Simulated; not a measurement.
# What B97M-V and ωB97X-V cost for C4H4F2

C4H4F2 (SMILES FC=CC=CF) has 10 atoms, and is taken here as neutral and with spin multiplicity 3, which need not be its ground state. A run at the ωB97X-V/def2-SVPD level (158 basis functions) finished in 6.0 s, on 4 threads of an Intel Xeon 6975P-C (Granite Rapids).

Neighbour distances: C–F 1.33 Å, C–C 1.33 to 1.44 Å, C–H 1.08 to 1.09 Å. Single points, computed with an electronic-structure code. Each run used 4 threads of an Intel Xeon 6975P-C (Granite Rapids).
- B97M-V (6-31++G**, 132 functions; unrestricted): 3.4 s; energy −354.29110 hartree
- ωB97X-V (def2-SVPD, 158 functions; restricted open-shell; also forces): 6.0 s; energy −353.97204 hartree

No cost ratio is given, since the runs differ in settings.

The ωB97X-V/def2-SVPD run was launched with `dft run in.yaml --threads 4 --pin off --events-out ev --progress --plain --max-ram 10444MiB`.

Times are wall-clock times, each measured once on a shared host, where other jobs can slow it. The times of the program are those of a development build of December 2026. Unless noted, its times include a search for a lower state from other starts. The results hold for the settings shown, and need not be converged.
